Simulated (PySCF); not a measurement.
# The cost of calculations on C6H4O4

C6H4O4 (SMILES O=C(O)c1cc(=O)cco1) has 14 atoms, and is taken here as neutral and with spin multiplicity 1. A TDDFT calculation at the PBE0/def2-SVPD level (244 basis functions) took 52 s in PySCF, on 1 thread of an Arm Neoverse V1. Every run below took under a minute.

Neighbour distances: C–O 1.20 to 1.35 Å, C–C 1.34 to 1.50 Å, O–H 0.97 Å, C–H 1.08 Å. TDDFT calculations with polarisability, computed with PySCF 2.14.0 (with in-house routines). Settings: density fitting. Each one ran with 1 thread of an Arm Neoverse V1.

| Method | Basis | Lowest singlet excitation (eV) | HOMO–LUMO gap (eV) | Wall time | Notes |
| --- | --- | --- | --- | --- | --- |
| PBE | MINI (54 functions) | 2.29 | 2.16 | 9.4 s | 3 singlets and 2 triplets; Tamm–Dancoff |
| PBE0 | def2-SVPD (244 functions) | 3.55 | 5.07 | 52 s | 6 singlets and 2 triplets; also fields on a grid |

No ratio is drawn from the two times, since the runs differ in settings.

Each time is the wall time of a single run on a host shared with other jobs, which makes it rough. The results hold for the settings shown, and need not be converged.
